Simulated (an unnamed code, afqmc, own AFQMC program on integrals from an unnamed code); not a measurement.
SiN: results and run times by method

SiN has 2 atoms, and is taken here with a charge of +1 and with spin multiplicity 1. A run at the full CI/cc-pVDZ level (32 basis functions) took 26 s in the unnamed code, on one NVIDIA H100 GPU and 2 threads of an AMD EPYC 7R13 (Zen 3).

Neighbour distances: Si–N 1.27 Å. The geometry need not be a minimum. Single points, run with the unnamed code.

Method         Basis                       Energy (hartree)  Correlation energy (hartree)  Wall time  Hardware                                               Notes
PBE            cc-pVDZ (32 functions)      −343.34546        –                             2.2 s      1 thread, Arm Neoverse V1                              unrestricted
B97M-V         cc-pVDZ (32 functions)      −343.47417        –                             7.0 s      1 thread, Arm Neoverse V1                              unrestricted
r²SCAN         cc-pVDZ (32 functions)      −343.49800        –                             4.3 s      1 thread, Arm Neoverse V1                              unrestricted; also forces
HF             cc-pVDZ (32 functions)      −342.75544        –                             0.51 s     1 thread, Arm Neoverse V1                              unrestricted
B3LYP          cc-pVDZ (32 functions)      −343.56951        –                             2.7 s      1 thread, Arm Neoverse V1                              unrestricted
BHLYP          cc-pVDZ (32 functions)      −343.52734        –                             2.5 s      1 thread, Arm Neoverse V1                              unrestricted
ωB97M-V        cc-pVDZ (32 functions)      −343.52410        –                             9.0 s      1 thread, Arm Neoverse V1                              unrestricted; also forces
B2PLYP         cc-pVDZ (32 functions)      −343.38289        –                             3.9 s      1 thread, Arm Neoverse V1                              6 frozen orbitals; unrestricted
MP2            cc-pVDZ (32 functions)      −342.92604        −0.24041                      0.36 s     1 thread, Arm Neoverse V1                              6 frozen orbitals; also forces
RPA@PBE        cc-pVDZ (32 functions)      −343.05357        −0.36086                      4.0 s      1 thread, Arm Neoverse V1                              6 frozen orbitals; unrestricted
MRCISD+Q(2,2)  cc-pVDZ (32 functions)      −342.96874        –                             0.45 s     1 thread, Arm Neoverse V1                              frozen core
BCCD(T)        6-31G (22 functions)        −342.81324        −0.23228                      0.72 s     1 thread, Intel Xeon Platinum 8488C (Sapphire Rapids)  6 frozen orbitals
CCSDT          aug-cc-pVDZ (50 functions)  −342.97928        −0.29200                      9.0 s      1 thread, Arm Neoverse V1                              6 frozen orbitals
CCSDT(Q)       6-31G (22 functions)        −342.81580        −0.23483                      1.3 s      1 thread, Intel Xeon Platinum 8488C (Sapphire Rapids)  6 frozen orbitals
CCSDTQ         6-31G (22 functions)        −342.81422        −0.23325                      4.3 s      1 thread, Intel Xeon Platinum 8488C (Sapphire Rapids)  6 frozen orbitals
full CI        6-31G (22 functions)        −342.81452        –                             6.0 s      1 thread, Intel Xeon Platinum 8488C (Sapphire Rapids)  6 frozen orbitals

With matching settings and hardware, full CI/6-31G took about 4.6 times as long as CCSDT(Q)/6-31G. ⟨S²⟩ of the unrestricted determinant reaches 1.05, against 0.00 for a pure spin state. The T1 diagnostic reaches 0.096, so coupled cluster is less dependable here than usual.

Another geometry was used too. Neighbour distances: Si–N 1.56 Å. Single point, computed with afqmc (an in-house AFQMC program). Settings: cc-pVTZ (64 functions); 8 correlated electrons; integrals made beforehand. AFQMC/HF (phaseless, with the HF trial state; statistical error 1.09 millihartree) result: energy −343.18367 hartree.

Neighbour distances: Si–N 1.56 Å. Single points, computed with the unnamed code.

Method   Basis                   Energy (hartree)  Wall time  Hardware                                            Notes
PBE      cc-pVTZ (64 functions)  −343.54541        6.5 s      1 thread, AMD EPYC 7R13 (Zen 3)                     unrestricted
full CI  cc-pVDZ (32 functions)  −343.12773        26 s       1 × NVIDIA H100 + 2 threads, AMD EPYC 7R13 (Zen 3)  6 frozen orbitals

No ratio is drawn from the two times, since the runs differ in hardware and settings. ⟨S²⟩ of the unrestricted determinant reaches 0.93, against 0.00 for a pure spin state.

The full CI/cc-pVDZ run was launched with:
    dft run in.yaml --threads 2 --pin off --events-out ev --progress --plain --max-ram 16896MiB --backend cuda --devices 0, --max-vram 18GiB

Each time is the wall time of a single run on a host shared with other jobs, which makes it rough. Other jobs may have used the GPU too. The times of the unnamed code are those of a development build of December 2026. Unless noted, its times include a search for a lower state from other starts. The results hold for the settings shown, and need not be converged.
